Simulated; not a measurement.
# Timings for B2S: PBE, CCSDT(Q) and more

B2S has 3 atoms, and is taken here as neutral and with spin multiplicity 1. A run at the CCSDT(Q)/cc-pVDZ level (46 basis functions) needed 27 s, on 1 thread of an AMD EPYC. Every run below took under five minutes.

Neighbour distances: B–S 1.62 Å, B–B 1.59 Å. Single points, computed with an electronic-structure code. Each run used 1 thread of an AMD EPYC.

| Method | Basis | Energy (hartree) | Correlation energy (hartree) | Dipole (D) | Wall time | Notes |
| --- | --- | --- | --- | --- | --- | --- |
| PBE | cc-pVDZ (46 functions) | −447.50056 | – | – | 23 s | unrestricted |
| B97M-V | cc-pVDZ (46 functions) | −447.67934 | – | – | 61 s | unrestricted |
| r²SCAN | cc-pVDZ (46 functions) | −447.69389 | – | 0.27 | 41 s | unrestricted; also forces |
| HF | cc-pVDZ (46 functions) | −446.79140 | – | – | 12 s | unrestricted |
| B3LYP | cc-pVDZ (46 functions) | −447.77631 | – | – | 11 s | unrestricted |
| CAM-B3LYP | cc-pVDZ (46 functions) | −447.71998 | – | – | 12 s | unrestricted |
| PBE0 | cc-pVDZ (46 functions) | −447.54024 | – | 0.43 | 13 s | unrestricted; also forces |
| B2PLYP | cc-pVDZ (46 functions) | −447.55921 | – | – | 15 s | 7 frozen orbitals; unrestricted |
| MP2 | def2-mTZVP (60 functions) | −447.04143 | −0.25915 | – | 2.5 s | 7 frozen orbitals; no search from other starts |
| RPA@PBE | cc-pVDZ (46 functions) | −447.20080 | −0.43838 | – | 36 s | 7 frozen orbitals; unrestricted |
| FIC-NEVPT4(SD)(6,7) | STO-3G (19 functions) | −441.89036 | – | – | 13 s | frozen core |
| CCSD(T) | cc-pVDZ (46 functions) | −447.07717 | −0.28577 | – | 67 s | 7 frozen orbitals; unrestricted; also forces |
| CCSDT(Q) | cc-pVDZ (46 functions) | −447.08039 | −0.30722 | – | 27 s | 7 frozen orbitals |

No ratio to PBE/cc-pVDZ is drawn for the higher levels, because of different settings or searches for a lower state. ⟨S²⟩ of the unrestricted determinant reaches 0.77, against 0.00 for a pure spin state. The T1 diagnostic reaches 0.086, so coupled cluster is less dependable here than usual. A busy host probably lengthened several of these runs.

The CCSDT(Q)/cc-pVDZ run was launched with `dft run in.yaml --threads 1 --pin off --events-out ev --progress --plain --max-ram 2393MiB`.

Times are wall-clock times, each measured once on a shared host, where other jobs can slow it. The times of the program are those of a development build of December 2026. Unless noted, its times include a search for a lower state from other starts. The results hold for the settings shown, and need not be converged.
